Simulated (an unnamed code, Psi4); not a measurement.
# Timings for C4H8OS: SVWN5, MP2 and more

C4H8OS has 14 atoms, and is taken here with a charge of +1 and with spin multiplicity 2. A run at the MP2/6-31G* level (104 basis functions) took 15 s in Psi4, on 1 thread of an AMD EPYC 7R43 (Zen 3).

Neighbour distances: C–S 1.77 to 1.80 Å, C–O 1.20 Å, C–C 1.50 to 1.52 Å, C–H 1.09 Å. Single points, run with Psi4 1.11. Settings: 6-31G* (104 functions); unrestricted. Each one ran with 1 thread of an AMD EPYC 7R43 (Zen 3).
- SVWN5: 92 s; energy −626.91863 hartree
- HF (also forces): 14 s; energy −628.20003 hartree
- MP2 (10 frozen orbitals): 15 s; energy −628.97318 hartree, correlation energy −0.77316 hartree

No ratio to SVWN5 is drawn for MP2, since the runs differ in settings. ⟨S²⟩ of the unrestricted determinant reaches 0.92, against 0.75 for a pure spin state.

The geometry is the same as above. Single point, run with the unnamed code. Settings: 6-31G* (110 functions); unrestricted; B3LYP. Result: energy −630.32879 hartree.

The MP2 run was launched with `python run.py`.

Each time is the wall time of a single run on a host shared with other jobs, which makes it rough. The results hold for the settings shown, and need not be converged.
